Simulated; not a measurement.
# The cost of calculations on Mg2Si3

The system is a crystal of composition Mg2Si3. A run at the r²SCAN level (5 atoms, 8×8×6 k mesh) needed 46 s, on 1 thread of an Arm Neoverse V1. Every run below took under ten minutes.

Starting cell: 5 atoms, space group Pmm2, edges of 3.670, 3.844 and 6.784 Å, angles of 90°, 19.14 Å³ per atom. Relaxation of cell and atoms, run with an electronic-structure code. Settings: plane waves to 420 eV with PAW; an 8×8×6 k mesh; no spin polarisation. PBE took 6.5 min on 1 thread of an Arm Neoverse V1. Result: relaxed volume 18.13 Å³/atom, no gap.

Another cell: 5 atoms, space group Pmmm, edges of 3.582, 4.195 and 6.035 Å, angles of 90°, 18.13 Å³ per atom. Single point with forces and stress, run with an electronic-structure code. Settings: plane waves to 500 eV with PAW; an 8×8×6 k mesh; no spin polarisation. r²SCAN took 46 s on 1 thread of an Arm Neoverse V1. Result: no gap, pressure −1.3 GPa, largest force 0.042 eV/Å.

The r²SCAN run was launched with `dft run input.yaml --threads 1 --pin off --max-ram 2560MiB --backend cpu --events-out ev --progress --plain --runs-dir out`.

Times are wall-clock times, each measured once on a host shared with other jobs, which makes it rough. The times of the program are those of a development build of December 2026. Results belong to these settings; their convergence is not shown here.
